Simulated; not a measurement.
# SnH2SeS2: results and run times by method

SnH2SeS2 (SMILES [SeH][SnH]1[S][S]1) has 6 atoms, and is taken here as neutral and with spin multiplicity 1. A geometry optimisation at the PBE0-D4/def2-SVP level (104 basis functions) finished in 49 s, on 2 threads of an Intel Xeon Platinum 8581C (Emerald Rapids). Every run below took under five minutes.

Neighbour distances at the start include: Sn–Se 2.50 Å, Sn–S 2.42 to 2.45 Å, S–S 2.23 Å, Sn–H 1.76 Å. Geometry optimisations, run with an electronic-structure code. Settings: def2-SVP (104 functions); core potential.
- LDA (unrestricted): 67 s on 2 threads of an Arm Neoverse N1; energy −3406.42152 hartree, dipole 3.63 D
- r²SCAN-D4: 2.1 min on 2 threads of an Arm Neoverse V1; energy −3412.95444 hartree, dipole 3.96 D
- PBE0-D4: 49 s on 2 threads of an Intel Xeon Platinum 8581C (Emerald Rapids); energy −3412.38008 hartree, dipole 3.97 D

No ratio to LDA is drawn for r²SCAN-D4 or PBE0-D4, since the runs differ in hardware and settings.

The PBE0-D4 run was launched with `dft run input.yaml --threads 2 --pin off --max-ram 3072MiB --backend cpu --events-out ev --progress --plain --runs-dir out`.

Each time is the wall time of a single run on a shared host, where other jobs can slow it. The program was a development build of December 2026, and later builds may differ in speed. Unless noted, its times include a search for a lower state from other starts. Results belong to these settings; their convergence is not shown here.
